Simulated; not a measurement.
# Timings for C4H10BNO2: r²SCAN, CCSD(T) and more

C4H10BNO2 (SMILES C=CCN(C)B(O)O) has 18 atoms, and is taken here as neutral and with spin multiplicity 1. A run at the CCSD(T)/def2-SVP level (162 basis functions) finished in 64 s, on 4 threads of an Arm Neoverse V1. Every run below took under five minutes.

Neighbour distances include: C–N 1.45 to 1.46 Å, B–O 1.37 to 1.38 Å, C–C 1.34 to 1.51 Å, B–N 1.43 Å. Single points, run with an electronic-structure code. Hardware for each run: 4 threads of an Arm Neoverse V1.
- MP2 (def2-TZVPP, 388 functions; 8 frozen orbitals): 15 s; energy −387.88738 hartree, correlation energy −1.45583 hartree
- CCSD(T) (def2-SVP, 162 functions; 8 frozen orbitals): 64 s; energy −387.26500 hartree, correlation energy −1.27733 hartree

No cost ratio is given, since the runs differ in settings.

Another geometry was used too. Neighbour distances include: C–N 1.44 to 1.45 Å, B–O 1.37 Å, C–C 1.32 to 1.50 Å, B–N 1.41 Å. Single point, computed with an electronic-structure code. Settings: def2-SVP (162 functions); no search from other starts. r²SCAN-D4 took 2.2 s on 4 threads of an Arm Neoverse V1. Result: energy −388.10149 hartree.

The CCSD(T)/def2-SVP run was launched with `dft run input.yaml --threads 4 --pin off --max-ram 7830MiB --events-out events.jsonl --progress --plain --runs-dir runs`.

Each time is the wall time of a single run on a shared host, where other jobs can slow it. The times of the program are those of a development build of December 2026. Unless noted, its times include a search for a lower state from other starts. Results belong to these settings; their convergence is not shown here.
